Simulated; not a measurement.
# Li3H3S3 at 3 levels of theory: results, times and hardware

Li3H3S3 has 9 atoms, and is taken here as neutral and with spin multiplicity 3, which need not be its ground state. A run at the PBE0-D4/def2-TZVP level (171 basis functions) finished in 4.3 s, on 4 threads of an AMD EPYC 9R45 (Zen 5). Every run below took under ten seconds.

Neighbour distances: Li–S 2.32 Å, S–H 1.35 Å. Single points, run with an electronic-structure code. Settings: def2-TZVP (171 functions); unrestricted; no search from other starts. Each one ran with 4 threads of an AMD EPYC 9R45 (Zen 5).

| Method | Energy (hartree) | Wall time | Notes |
| --- | --- | --- | --- |
| PBE-D4 | −1218.47881 | 2.0 s | started from an earlier run |
| r²SCAN-D4 | −1218.95354 | 3.5 s | started from an earlier run |
| PBE0-D4 | −1218.57122 | 4.3 s |  |

No ratio to PBE-D4 is drawn for r²SCAN-D4 or PBE0-D4, because of different settings or a start from an earlier run.

The PBE0-D4 run was launched with `dft run in.yaml --threads 4 --pin off --events-out ev --progress --plain --max-ram 3916MiB`.

Times are wall-clock times, each measured once on a host shared with other jobs, which makes it rough. The times of the program are those of a development build of December 2026. Results belong to these settings; their convergence is not shown here.
